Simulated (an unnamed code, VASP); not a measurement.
# YGa at 4 levels of theory: results, times and hardware

The system is a crystal of composition YGa.

Starting cell: 4 atoms, space group Cmcm, edges of 5.841, 5.841 and 4.073 Å, angles of 90°, 90° and 136.8°, 23.79 Å³ per atom. Relaxations of cell and atoms, run with the unnamed code. Settings: no spin polarisation.
- PBE (plane waves to 420 eV with PAW; 4×4×4 mesh): 17 s on 1 thread of an Arm Neoverse V1; relaxed volume 24.06 Å³/atom, no gap
- PBEsol (plane waves to 420 eV with PAW; 8×8×8 mesh): 44 s on 2 threads of an Arm Neoverse V2; relaxed volume 23.16 Å³/atom, no gap
- r²SCAN (plane waves to 500 eV with PAW (an earlier set); 7×7×7 mesh): 30 s on 2 threads of an AMD EPYC 9R45 (Zen 5); relaxed volume 23.92 Å³/atom, no gap

No ratio to PBE is drawn for r²SCAN, since the runs differ in hardware and settings.

Another cell: 4 atoms, space group Cmcm, edges of 4.340, 5.783 and 3.916 Å, angles of 90°, 90° and 68°, 22.78 Å³ per atom. Single point with forces and stress, run with VASP 6.6.1. Settings: plane waves to 400 eV with PAW (Ga_d, Y_sv); a 3×2×3 k mesh; no spin polarisation; symmetry off; HSE06 with 1 MPI rank on an Intel Xeon Platinum 8375C (Ice Lake). Result: no gap, pressure 4.5 GPa, largest force 1.081 eV/Å.

The forces show that the atoms are well away from equilibrium. HSE06 includes a first step with PBE.

Each step of the HSE06 run was launched with `mpirun -np 1 vasp_std > vasp.out`.

Each time is the wall time of a single run on a shared host, where other jobs can slow it. The unnamed code was a development build of December 2026, and later builds may differ in speed. The 3×2×3 mesh is coarse. Results belong to these settings; their convergence is not shown here.
